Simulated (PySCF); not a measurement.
# How long does PBE0 take for C3H10GaNSi?

C3H10GaNSi (SMILES CC#[N+][GaH2-][CH2][SiH3]) has 16 atoms, and is taken here as neutral and with spin multiplicity 1. An NMR calculation at the PBE0/pcSseg-1 level (183 basis functions) took 58 s in PySCF, on 1 thread of an Intel Xeon at 2.5 GHz. Every run below took under five minutes.

Neighbour distances include: Ga–N 2.13 Å, Ga–C 2.00 Å, Si–C 1.86 Å, C–N 1.15 Å. NMR calculations, computed with PySCF 2.14.0 (with in-house routines). Settings: pcSseg-1 (183 functions); density fitting. Each run used 1 thread of an Intel Xeon at 2.5 GHz.
- PBE0 (continuum solvent, water): 58 s; mean C shielding 145.2 ppm, mean H shielding 28.64 ppm, HOMO–LUMO gap 7.41 eV
- ωB97X-D: 79 s; mean C shielding 147.0 ppm, mean H shielding 28.85 ppm, HOMO–LUMO gap 10.16 eV

No cost ratio is given, since the runs differ in settings.

Times are wall-clock times, each measured once on a host shared with other jobs, which makes it rough. Results belong to these settings; their convergence is not shown here.
